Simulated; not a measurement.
# How long does CCSD(T) take for C6H2N4?

C6H2N4 (SMILES N#Cc1cnc(C#N)nc1) has 12 atoms, and is taken here as neutral and with spin multiplicity 1. A run at the CCSD(T)/def2-SVP level (150 basis functions) took 88 s, on 2 threads of an Arm Neoverse V2.

Neighbour distances: C–N 1.16 to 1.33 Å, C–C 1.40 to 1.45 Å, C–H 1.10 Å. Single points, computed with an electronic-structure code. Hardware for each run: 2 threads of an Arm Neoverse V2.
- MP2 (def2-TZVPP, 338 functions; 10 frozen orbitals): 20 s; energy −447.95471 hartree, correlation energy −1.65722 hartree
- CCSD(T) (def2-SVP, 150 functions; 10 frozen orbitals): 88 s; energy −447.24247 hartree, correlation energy −1.45381 hartree

No cost ratio is given, since the runs differ in settings.

Another geometry was used too. Neighbour distances: C–N 1.14 to 1.33 Å, C–C 1.40 to 1.43 Å, C–H 1.08 Å. Single point, run with an electronic-structure code. Settings: def2-SVP (150 functions); no search from other starts. r²SCAN-D4 took 3.3 s on 2 threads of an Arm Neoverse V2. Result: energy −448.20595 hartree, HOMO–LUMO gap 3.29 eV.

The CCSD(T)/def2-SVP run was launched with `dft run input.yaml --threads 2 --pin off --max-ram 5220MiB --events-out events.jsonl --progress --plain --runs-dir runs`.

Times are wall-clock times, each measured once on a host shared with other jobs, which makes it rough. The program was a development build of December 2026, and later builds may differ in speed. Unless noted, its times include a search for a lower state from other starts. Results belong to these settings; their convergence is not shown here.
